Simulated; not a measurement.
# What PBE and HSE06 cost for Bi2S3

The system is a crystal of composition Bi2S3. A run at the HSE06 level (5 atoms, 6×6×2 k mesh) took 21 min, on 1 thread of an Arm Neoverse V1.

Cell: 5 atoms, space group P-3m1, edges of 4.056, 4.056 and 10.402 Å, angles of 90°, 90° and 120°, 29.64 Å³ per atom. Single points, computed with an electronic-structure code. Settings: no spin polarisation. Each run used 1 thread of an Arm Neoverse V1.
- PBE (plane waves to 420 eV with PAW; 12×12×4 mesh; started from an earlier run; also analysis of states): 18 s; gap 1.07 eV
- r²SCAN (plane waves to 500 eV with PAW; 12×12×4 mesh; also forces and stress): 34 s; gap 1.37 eV, pressure −1.1 GPa, largest force 0.148 eV/Å
- HSE06 (plane waves to 420 eV with PAW; 6×6×2 mesh; also forces, stress, bands on a path, DOS, populations and fields on a grid): 21 min; gap 1.69 eV, pressure −1.8 GPa, largest force 0.305 eV/Å

No ratio to PBE is drawn for r²SCAN or HSE06, since the runs differ in settings.

The HSE06 run was launched with `dft run input.yaml --threads 1 --pin off --max-ram 2560MiB --backend cpu --events-out ev --progress --plain --runs-dir out`.

Times are wall-clock times, each measured once on a shared host, where other jobs can slow it. The times of the program are those of a development build of December 2026. Gaps are read on the k mesh, which can miss the band edges. Results belong to these settings; their convergence is not shown here.
